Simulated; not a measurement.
# C4H12OSi: results and run times by method

C4H12OSi (SMILES COC(C)[SiH2]C) has 18 atoms, and is taken here as neutral and with spin multiplicity 1. A run at the r²SCAN-D4/def2-SVP level (148 basis functions) took 1.5 s, on 2 threads of an Intel Xeon 6975P-C (Granite Rapids).

Neighbour distances include: Si–C 1.90 to 1.92 Å, C–O 1.40 to 1.42 Å, C–C 1.53 Å, Si–H 1.46 to 1.47 Å. Single points, run with an electronic-structure code. Each one ran with 2 threads of an Intel Xeon 6975P-C (Granite Rapids).
- r²SCAN-D4 (def2-SVP, 148 functions; no search from other starts): 1.5 s; energy −523.91718 hartree, HOMO–LUMO gap 7.00 eV
- HF (STO-3G, 46 functions): 0.22 s; energy −516.08434 hartree

No cost ratio is given, since the runs differ in settings.

The r²SCAN-D4/def2-SVP run was launched with `dft run input.yaml --threads 2 --pin off --max-ram 5220MiB --events-out events.jsonl --progress --plain --runs-dir runs`.

Each time is the wall time of a single run on a host shared with other jobs, which makes it rough. The times of the program are those of a development build of December 2026. Unless noted, its times include a search for a lower state from other starts. Results belong to these settings; their convergence is not shown here.
